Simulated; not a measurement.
# NiP2H6Br2 at 11 levels of theory: results, times and hardware

NiP2H6Br2 has 11 atoms, and is taken here as neutral and with spin multiplicity 1. A run at the CCSD(T)/def2-SVP level (161 basis functions) took 49 s, on 4 threads of an Intel Xeon Platinum 8488C (Sapphire Rapids), building on an earlier run. Every run below took under a minute.

Neighbour distances: Ni–Br 2.31 to 2.32 Å, Ni–P 2.16 Å, P–H 1.43 Å. Single points, computed with an electronic-structure code. Settings: no search from other starts; started from an earlier run. Hardware for each run: 4 threads of an Intel Xeon Platinum 8488C (Sapphire Rapids).

| Method | Basis | Energy (hartree) | Correlation energy (hartree) | HOMO–LUMO gap (eV) | Dipole (D) | Wall time | Notes |
| --- | --- | --- | --- | --- | --- | --- | --- |
| PBE-D4 | def2-TZVP (251 functions) | −7341.80522 | – | 1.49 | – | 2.7 s |  |
| B97M-V | def2-TZVP (251 functions) | −7341.68382 | – | 2.16 | – | 14 s |  |
| r²SCAN-D4 | def2-TZVP (251 functions) | −7343.02878 | – | 1.86 | 0.14 | 6.5 s | also forces |
| HF | 6-31G (119 functions) | −7335.54759 | – | 11.85 | – | 2.0 s |  |
| B3LYP-D4 | def2-TZVP (251 functions) | −7343.27051 | – | 3.83 | – | 6.5 s |  |
| CAM-B3LYP-D4 | def2-TZVP (251 functions) | −7343.46536 | – | 6.78 | – | 8.5 s |  |
| PBE0-D4 | def2-TZVP (251 functions) | −7342.01435 | – | 4.40 | – | 8.0 s |  |
| PBE-QIDH | def2-TZVP (251 functions) | −7341.01775 | – | – | – | 11 s | 33 frozen orbitals |
| MP2 | def2-TZVP (251 functions) | −7338.25318 | −1.54998 | – | – | 12 s | 33 frozen orbitals |
| RPA@PBE | def2-TZVP (251 functions) | −7338.88854 | −2.37422 | – | – | 6.5 s | 33 frozen orbitals |
| CCSD(T) | def2-SVP (161 functions) | −7336.87605 | −1.24694 | – | – | 49 s | 33 frozen orbitals |

No ratio to PBE-D4/def2-TZVP is drawn for the higher levels, because of different settings or a start from an earlier run.

The CCSD(T)/def2-SVP run was launched with `dft run in.yaml --threads 4 --pin off --events-out ev --progress --plain --max-ram 8704MiB`.

Times are wall-clock times, each measured once on a shared host, where other jobs can slow it. The times of the program are those of a development build of December 2026. The results hold for the settings shown, and need not be converged.
